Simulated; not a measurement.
# The cost of calculations on C3H8MgSn

C3H8MgSn has 13 atoms, and is taken here as neutral and with spin multiplicity 1. A run at the r²SCAN-D4/def2-SVP level (126 basis functions) needed 7.2 s, on 2 threads of an Intel Xeon at 2.5 GHz (Skylake/Cascade Lake).

Neighbour distances include: Mg–Sn 2.78 Å, Sn–C 2.30 Å, Mg–C 2.36 to 2.68 Å, C–C 1.33 to 1.50 Å. Single points, computed with an electronic-structure code. Each one ran with 2 threads of an Intel Xeon at 2.5 GHz (Skylake/Cascade Lake).
- r²SCAN-D4 (def2-SVP, 126 functions; no search from other starts; core potential): 7.2 s; energy −533.27828 hartree
- HF (STO-3G, 59 functions): 2.9 s; energy −6277.18885 hartree

No cost ratio is given, since the runs differ in settings.

The r²SCAN-D4/def2-SVP run was launched with `dft run input.yaml --threads 2 --pin off --max-ram 4350MiB --events-out events.jsonl --progress --plain --runs-dir runs`.

Each time is the wall time of a single run on a shared host, where other jobs can slow it. The times of the program are those of a development build of December 2026. Unless noted, its times include a search for a lower state from other starts. The results hold for the settings shown, and need not be converged.
